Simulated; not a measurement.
# How long does MP2 take for Co2F4?

Co2F4 has 6 atoms, and is taken here as neutral and with spin multiplicity 5, which need not be its ground state. A run at the MP2/def2-TZVP level (214 basis functions) took 39 s, on 4 threads of an Arm Neoverse V2, building on an earlier run. Every run below took under a minute.

Neighbour distances: Co–Co 2.93 Å, Co–F 1.73 to 1.95 Å. Single points, run with an electronic-structure code. Settings: unrestricted; no search from other starts. Each one ran with 4 threads of an Arm Neoverse V2.
- BLYP-D4 (def2-TZVP, 214 functions; started from an earlier run): 22 s; energy −3165.41290 hartree
- PBE-D4 (def2-TZVP, 214 functions; started from an earlier run): 17 s; energy −3164.41672 hartree
- r²SCAN-D4 (def2-TZVP, 214 functions; started from an earlier run): 47 s; energy −3165.08394 hartree
- HF (STO-3G, 56 functions): 3.0 s; energy −3124.95592 hartree
- PBE0-D4 (def2-TZVP, 214 functions; started from an earlier run): 44 s; energy −3164.41433 hartree
- MP2 (def2-TZVP, 214 functions; 14 frozen orbitals; started from an earlier run): 39 s; energy −3162.87364 hartree, correlation energy −1.96222 hartree

No ratio to PBE-D4/def2-TZVP is drawn for r²SCAN-D4/def2-TZVP, PBE0-D4/def2-TZVP or MP2/def2-TZVP, because of a start from an earlier run. ⟨S²⟩ of the unrestricted determinant reaches 8.61, against 6.00 for a pure spin state.

The MP2/def2-TZVP run was launched with `dft run in.yaml --threads 4 --pin off --events-out ev --progress --plain --max-ram 4787MiB`.

Times are wall-clock times, each measured once on a host shared with other jobs, which makes it rough. The program was a development build of December 2026, and later builds may differ in speed. Results belong to these settings; their convergence is not shown here.
